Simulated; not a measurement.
# The cost of calculations on CH4BOSi

CH4BOSi has 8 atoms, and is taken here with a charge of −1 and with spin multiplicity 1. A run at the CCSD(T)/def2-TZVPPD level (230 basis functions) took 1.8 min, on 2 threads of an Arm Neoverse V2. Every run below took under five minutes.

Neighbour distances include: Si–C 1.80 Å, B–Si 2.07 Å, C–O 1.16 Å, Si–H 1.52 Å. Single points, computed with an electronic-structure code. Settings: def2-TZVPPD (230 functions). Each one ran with 2 threads of an Arm Neoverse V2.

| Method | Energy (hartree) | Correlation energy (hartree) | HOMO–LUMO gap (eV) | Wall time | Notes |
| --- | --- | --- | --- | --- | --- |
| PBE-D4 | −429.82895 | – | – | 3.2 s |  |
| r²SCAN-D4 | −430.03642 | – | – | 5.5 s |  |
| B3LYP-D4 | −430.17935 | – | – | 3.7 s |  |
| PBE0-D4 | −429.85164 | – | 3.87 | 3.9 s |  |
| ωB97M-V | −430.05444 | – | – | 13 s |  |
| CCSD(T) | −429.40158 | −0.71546 | – | 1.8 min | 8 frozen orbitals |

On like hardware and at like settings, r²SCAN-D4 took about 1.7 times as long as PBE-D4, ωB97M-V about 3.9 times and CCSD(T) about 34 times.

The CCSD(T) run was launched with `dft run in.yaml --threads 2 --pin off --events-out ev --progress --plain --max-ram 4352MiB`.

Each time is the wall time of a single run on a host shared with other jobs, which makes it rough. The times of the program are those of a development build of December 2026. Unless noted, its times include a search for a lower state from other starts. The results hold for the settings shown, and need not be converged.
